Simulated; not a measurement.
How long does PBE0 take for Ge3Si?

Ge3Si has 4 atoms, and is taken here with a charge of +1 and with spin multiplicity 2. A run at the PBE0-D4/def2-TZVP level (181 basis functions) took 18 s, on 4 threads of an Arm Neoverse V1.

Neighbour distances: Ge–Ge 2.51 Å, Ge–Si 2.39 to 2.53 Å. Single points, computed with an electronic-structure code. Settings: def2-TZVP (181 functions); unrestricted; no search from other starts. Each run used 4 threads of an Arm Neoverse V1.

Method     Energy (hartree)  Wall time  Notes
PBE-D4     −6519.17488       13 s       started from an earlier run
r²SCAN-D4  −6520.17673       33 s       started from an earlier run
PBE0-D4    −6519.33354       18 s

No ratio to PBE-D4 is drawn for r²SCAN-D4 or PBE0-D4, because of different settings or a start from an earlier run.

The PBE0-D4 run was launched with:
    dft run in.yaml --threads 4 --pin off --events-out ev --progress --plain --max-ram 4787MiB

Each time is the wall time of a single run on a host shared with other jobs, which makes it rough. The times of the program are those of a development build of December 2026. The results hold for the settings shown, and need not be converged.
